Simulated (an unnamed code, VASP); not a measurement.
# Timings for VPbO3: PBE, r²SCAN and more

The system is a crystal of composition VPbO3.

Cell: 5 atoms, space group Pm-3m, edges of 3.933 Å, angles of 90°, 12.16 Å³ per atom. Single points with populations, computed with VASP 6.6.1.
- PBE (plane waves to 600 eV with PAW (O, Pb_d, V_sv); 7×7×7 mesh; spin-polarised; also fields on a grid): 1.8 min with 1 MPI rank on an AMD EPYC 7R13 (Zen 3); no gap, pressure −4.9 GPa, net moment 0.00 μB
- revPBE+U (plane waves to 600 eV with PAW (O, Pb_d, V_sv); 7×7×7 mesh; U = 4.5 eV on V; spin-polarised): 74 s with 1 MPI rank on an AMD EPYC 7R13 (Zen 3); no gap, pressure 4.1 GPa, net moment 1.00 μB
- rSCAN-D4 (plane waves to 500 eV with PAW (O, Pb, V); 5×5×5 mesh; noncollinear spin; also bands on a path): 24 min with 1 MPI rank on an AMD EPYC 9R45 (Zen 5); no gap, pressure −11.7 GPa

No ratio to PBE is drawn for rSCAN-D4, since the runs differ in hardware and settings.

Starting cell: 5 atoms, space group Pm-3m, edges of 3.875 Å, angles of 90°, 11.64 Å³ per atom. Relaxation of cell and atoms, computed with the unnamed code. Further output: populations and fields on a grid. Settings: plane waves to 500 eV with PAW; a 10×10×10 k mesh; spin-polarised; r²SCAN. Result: relaxed volume 11.63 Å³/atom, no gap, net moment 1.00 μB.

The r²SCAN run was launched with `dft run input.yaml --threads 1 --pin off --max-ram 2560MiB --backend cpu --events-out ev --progress --plain --runs-dir out`.

Each time is the wall time of a single run on a shared host, where other jobs can slow it. The unnamed code was a development build of December 2026. Some runs may not have reached the lowest state. The results hold for the settings shown, and need not be converged.
